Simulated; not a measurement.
# The cost of calculations on TiCu

The system is a crystal of composition TiCu. A run at the r²SCAN level (2 atoms, 12×12×12 k mesh) took 24 s, on 1 thread of an Arm Neoverse V1. Every run below took under a minute.

Cell: 2 atoms, space group P4/mmm, edges of 3.140, 3.140 and 2.856 Å, angles of 90°, 14.08 Å³ per atom. Single points with forces and stress, run with an electronic-structure code. Hardware for each run: 1 thread of an Arm Neoverse V1.

| Method | Basis | k mesh | Gap (eV) | Pressure (GPa) | Net moment (μB) | Wall time | Notes |
| --- | --- | --- | --- | --- | --- | --- | --- |
| PBE | PAW, 420 eV | 9×9×10 | none | 5.4 | 0.63 | 9.3 s | spin-polarised; total moment held |
| PBEsol | PAW, 420 eV | 6×6×6 | none | −1.1 | – | 2.0 s | no spin polarisation |
| r²SCAN | PAW, 500 eV | 12×12×12 | none | 1.6 | – | 24 s | no spin polarisation; also Bader charges and fields on a grid |

No ratio to PBE is drawn for r²SCAN, since the runs differ in settings.

The r²SCAN run was launched with `dft run input.yaml --threads 1 --pin off --max-ram 2560MiB --backend cpu --events-out ev --progress --plain --runs-dir out`.

Each time is the wall time of a single run on a shared host, where other jobs can slow it. The program was a development build of December 2026, and later builds may differ in speed. Results belong to these settings; their convergence is not shown here.
